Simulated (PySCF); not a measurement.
# C2H4 at 4 levels of theory: results, times and hardware

C2H4 has 6 atoms, and is taken here with a charge of +1 and with spin multiplicity 4, which need not be its ground state. A run at the CCSD(T)/ma-def2-TZVP level (94 basis functions) needed 86 s in PySCF, on 1 thread of an Intel Xeon Platinum 8259CL (Cascade Lake). Every run below took under five minutes.

Neighbour distances: C–C 1.46 Å, C–H 1.09 to 1.11 Å. Single points, run with PySCF 2.14.0 (with in-house routines). Settings: ma-def2-TZVP (94 functions); unrestricted. Hardware for each run: 1 thread of an Intel Xeon Platinum 8259CL (Cascade Lake).
- HF (density fitting): 1.1 s; energy −77.51218 hartree
- PBE0-D3(BJ) (density fitting): 2.6 s; energy −77.90173 hartree
- MP2 (2 frozen orbitals): 2.6 s; energy −77.75626 hartree, correlation energy −0.24408 hartree
- CCSD(T) (2 frozen orbitals): 86 s; energy −77.80363 hartree, correlation energy −0.29144 hartree

No ratio to HF is drawn for PBE0-D3(BJ), MP2 or CCSD(T), because of different settings or a very short run. MP2 gives 84 % of the correlation energy of CCSD(T). The T1 diagnostic reaches 0.071, so coupled cluster is less dependable here than usual.

Times are wall-clock times, each measured once on a host shared with other jobs, which makes it rough. The results hold for the settings shown, and need not be converged.
